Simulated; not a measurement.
# Si15C15N: results and run times by method

The system is a supercell of composition Si15C15N with a charge of −1 per cell. A run at the HSE06 level (31 atoms, 1×1×1 shifted k mesh) finished in 34 s, on 8 threads of an Arm Neoverse V1, building on an earlier run.

Cell: 31 atoms, edges of 6.188, 6.188 and 10.129 Å, angles of 90°, 90° and 120°, 10.83 Å³ per atom. Single points with forces, run with an electronic-structure code. Settings: a 1×1×1 shifted k mesh; spin-polarised; total moment held. Each one ran with 8 threads of an Arm Neoverse V1.

| Method | Basis | Gap (eV) | Largest force (eV/Å) | Net moment (μB) | Wall time | Notes |
| --- | --- | --- | --- | --- | --- | --- |
| PBE | PAW (an earlier set), 550 eV | 0.43 | 0.007 | 2.00 | 4.5 s |  |
| r²SCAN | PAW (an earlier set), 500 eV | 0.99 | 0.219 | 2.00 | 7.7 s |  |
| HSE06 | PAW (an earlier set), 420 eV | 1.71 | 0.253 | 2.00 | 34 s | started from an earlier run; also populations, field gradients and analysis of states |

No ratio to PBE is drawn for r²SCAN or HSE06, since the runs differ in settings. At one k point in this cell, the results of HSE06 may be off.

The HSE06 run was launched with `dft run input.yaml --threads 8 --pin off --max-ram 18841MiB --backend cpu --events-out ev --progress --plain --runs-dir out`.

Each time is the wall time of a single run on a host shared with other jobs, which makes it rough. The times of the program are those of a development build of December 2026. With spin, its times can include a search for a lower state. Gaps lie between the cell's highest filled and lowest empty level on the k mesh. The 1×1×1 mesh is coarse, and a denser one would cost more. Results belong to these settings; their convergence is not shown here.
